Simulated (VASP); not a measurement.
# What PBE and r²SCAN cost for S

The system is a periodic cell of composition S. A run at the r²SCAN level (1 atom, 1×1×1 k mesh) finished in 35 min in VASP, with 1 MPI rank on an Intel Xeon.

Cell: 1 atom, edges of 15.000, 15.500 and 16.000 Å, angles of 90°. Single points with populations, run with VASP 6.6.1. Settings: a 1×1×1 k mesh; spin-polarised; symmetry off.

| Method | Basis | Gap (eV) | Net moment (μB) | Wall time | Hardware |
| --- | --- | --- | --- | --- | --- |
| PBE-D3(BJ) | PAW (S), 400 eV | none | 2.00 | 5.3 min | 1 MPI rank, AMD EPYC (Zen 5) |
| RPBE | PAW (S), 400 eV | none | 2.00 | 5.8 min | 1 MPI rank, AMD EPYC (Zen 5) |
| r²SCAN | PAW (S), 440 eV | 1.43 | 2.00 | 35 min | 1 MPI rank, Intel Xeon |

No ratio to PBE-D3(BJ) is drawn for r²SCAN, since the runs differ in hardware and settings. The time of r²SCAN includes a first step with PBE, which took 6.6 min.

Each step of the r²SCAN run was launched with `mpirun -np 1 vasp_gam > vasp.out`.

Each time is the wall time of a single run on a host shared with other jobs, which makes it rough. Gaps lie between the cell's highest filled and lowest empty level on the k mesh. Results belong to these settings; their convergence is not shown here.
